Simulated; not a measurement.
# Timings for CH11GeNOSi2: r²SCAN, CCSD(T) and more

CH11GeNOSi2 (SMILES CO[SiH]([GeH3])N[SiH3]) has 17 atoms, and is taken here as neutral and with spin multiplicity 1. A run at the CCSD(T)/def2-SVP level (165 basis functions) needed 2.0 min, on 2 threads of an Arm Neoverse V2. Every run below took under five minutes.

Neighbour distances include: Ge–Si 2.37 Å, Si–O 1.67 Å, Si–N 1.74 Å, C–O 1.40 Å. Single points, computed with an electronic-structure code. Each run used 2 threads of an Arm Neoverse V2.
- MP2 (def2-TZVPP, 379 functions; 22 frozen orbitals): 28 s; energy −2828.13852 hartree, correlation energy −1.13702 hartree
- CCSD(T) (def2-SVP, 165 functions; 22 frozen orbitals): 2.0 min; energy −2827.34527 hartree, correlation energy −1.02721 hartree

No cost ratio is given, since the runs differ in settings.

Another geometry was used too. Neighbour distances include: Ge–Si 2.31 Å, Si–O 1.62 Å, Si–N 1.73 to 1.74 Å, C–O 1.40 Å. Single point, computed with an electronic-structure code. Settings: def2-SVP (165 functions); no search from other starts. r²SCAN-D4 took 5.7 s on 2 threads of an Arm Neoverse V2. Result: energy −2830.01972 hartree, HOMO–LUMO gap 5.93 eV.

The CCSD(T)/def2-SVP run was launched with `dft run input.yaml --threads 2 --pin off --max-ram 5220MiB --events-out events.jsonl --progress --plain --runs-dir runs`.

Each time is the wall time of a single run on a host shared with other jobs, which makes it rough. The times of the program are those of a development build of December 2026. Unless noted, its times include a search for a lower state from other starts. Results belong to these settings; their convergence is not shown here.
